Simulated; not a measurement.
# What r²SCAN and CCSD(T) cost for SiN2H3F

SiN2H3F (SMILES [NH][Si](=[NH2+])F) has 7 atoms, and is taken here with a charge of +1 and with spin multiplicity 2. A run at the CCSD(T)/def2-SVP level (75 basis functions) finished in 7.5 s, on 1 thread of an Intel Xeon 6975P-C (Granite Rapids). Every run below took under a minute.

Neighbour distances: Si–F 1.58 Å, Si–N 1.65 to 1.69 Å, N–H 1.02 to 1.03 Å. Single points, run with an electronic-structure code. Settings: unrestricted. Hardware for each run: 1 thread of an Intel Xeon 6975P-C (Granite Rapids).

| Method | Basis | Energy (hartree) | Correlation energy (hartree) | Wall time | Notes |
| --- | --- | --- | --- | --- | --- |
| PBE0 | def2-TZVPD (184 functions) | −500.15027 | – | 11 s | also forces |
| MP2 | def2-TZVPP (177 functions) | −499.64069 | −0.71980 | 9.0 s | 8 frozen orbitals |
| CCSD(T) | def2-SVP (75 functions) | −499.14611 | −0.60755 | 7.5 s | 8 frozen orbitals |

No ratio to PBE0/def2-TZVPD is drawn for MP2/def2-TZVPP or CCSD(T)/def2-SVP, since the runs differ in settings.

Another geometry was used too. Neighbour distances: Si–F 1.57 Å, Si–N 1.64 to 1.68 Å, N–H 1.01 to 1.02 Å. Single point, computed with an electronic-structure code. Settings: def2-SVP (75 functions); unrestricted; no search from other starts. r²SCAN-D4 took 1.9 s on 1 thread of an Intel Xeon 6975P-C (Granite Rapids). Result: energy −499.99540 hartree.

The CCSD(T)/def2-SVP run was launched with `dft run input.yaml --threads 1 --pin off --max-ram 2610MiB --events-out events.jsonl --progress --plain --runs-dir runs`.

Each time is the wall time of a single run on a shared host, where other jobs can slow it. The times of the program are those of a development build of December 2026. Unless noted, its times include a search for a lower state from other starts. Results belong to these settings; their convergence is not shown here.
